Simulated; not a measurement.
The cost of calculations on Si3O2

Si3O2 has 5 atoms, and is taken here as neutral and with spin multiplicity 1. A run at the CCSD(T)/def2-TZVPP level (188 basis functions) needed 23 s, on 4 threads of an Arm Neoverse V2, building on an earlier run. Every run below took under a minute.

Neighbour distances: Si–Si 2.67 Å, Si–O 1.70 Å. Single points, computed with an electronic-structure code. Settings: no search from other starts; started from an earlier run. Each one ran with 4 threads of an Arm Neoverse V2.

Method      Basis                       Energy (hartree)  Correlation energy (hartree)  HOMO–LUMO gap (eV)  Dipole (D)  Wall time  Notes
LDA         def2-TZVP (173 functions)   −1014.56656       –                             –                   –           0.65 s
PBE-D4      def2-TZVP (173 functions)   −1018.48380       –                             –                   0.20        1.3 s      also forces
r²SCAN-D4   def2-TZVP (173 functions)   −1018.90480       –                             0.12                –           2.5 s
PBE0-D4     def2-TZVP (173 functions)   −1018.54332       –                             1.63                –           1.7 s
r²SCAN0-D4  def2-TZVP (173 functions)   −1018.86406       –                             1.72                –           2.8 s
r²SCANh-D4  def2-TZVP (173 functions)   −1018.88794       –                             0.76                –           2.9 s
MP2         def2-TZVP (173 functions)   −1017.40449       −0.73762                      –                   –           1.6 s      17 frozen orbitals
CCSD(T)     def2-TZVPP (188 functions)  −1017.47640       −0.80905                      –                   –           23 s       17 frozen orbitals

No ratio to PBE-D4/def2-TZVP is drawn for the higher levels, since the runs differ in settings.

The CCSD(T)/def2-TZVPP run was launched with:
    dft run in.yaml --threads 4 --pin off --events-out ev --progress --plain --max-ram 4787MiB

Times are wall-clock times, each measured once on a shared host, where other jobs can slow it. The times of the program are those of a development build of December 2026. Results belong to these settings; their convergence is not shown here.
